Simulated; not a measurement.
# C4H6O4Si at 3 levels of theory: results, times and hardware

C4H6O4Si (SMILES C[Si]1(C)OC(=O)C(=O)O1) has 15 atoms, and is taken here as neutral and with spin multiplicity 1. A run at the CCSD(T)/def2-SVP level (160 basis functions) needed 66 s, on 4 threads of an Arm Neoverse V1. Every run below took under five minutes.

Neighbour distances include: Si–O 1.71 Å, Si–C 1.84 Å, C–O 1.19 to 1.35 Å, C–C 1.55 Å. Single points, run with an electronic-structure code. Hardware for each run: 4 threads of an Arm Neoverse V1.
- MP2 (def2-TZVPP, 374 functions; 13 frozen orbitals): 14 s; energy −745.36767 hartree, correlation energy −1.67543 hartree
- CCSD(T) (def2-SVP, 160 functions; 13 frozen orbitals): 66 s; energy −744.46364 hartree, correlation energy −1.42806 hartree

No ratio is drawn from the two times, since the runs differ in settings.

Another geometry was used too. Neighbour distances include: Si–O 1.67 Å, Si–C 1.89 Å, C–O 1.19 to 1.33 Å, C–C 1.54 Å. Single point, computed with an electronic-structure code. Settings: def2-SVP (160 functions); no search from other starts. r²SCAN-D4 took 2.5 s on 4 threads of an Arm Neoverse V1. Result: energy −745.85679 hartree.

The CCSD(T)/def2-SVP run was launched with `dft run input.yaml --threads 4 --pin off --max-ram 7830MiB --events-out events.jsonl --progress --plain --runs-dir runs`.

Each time is the wall time of a single run on a host shared with other jobs, which makes it rough. The program was a development build of December 2026, and later builds may differ in speed. Unless noted, its times include a search for a lower state from other starts. Results belong to these settings; their convergence is not shown here.
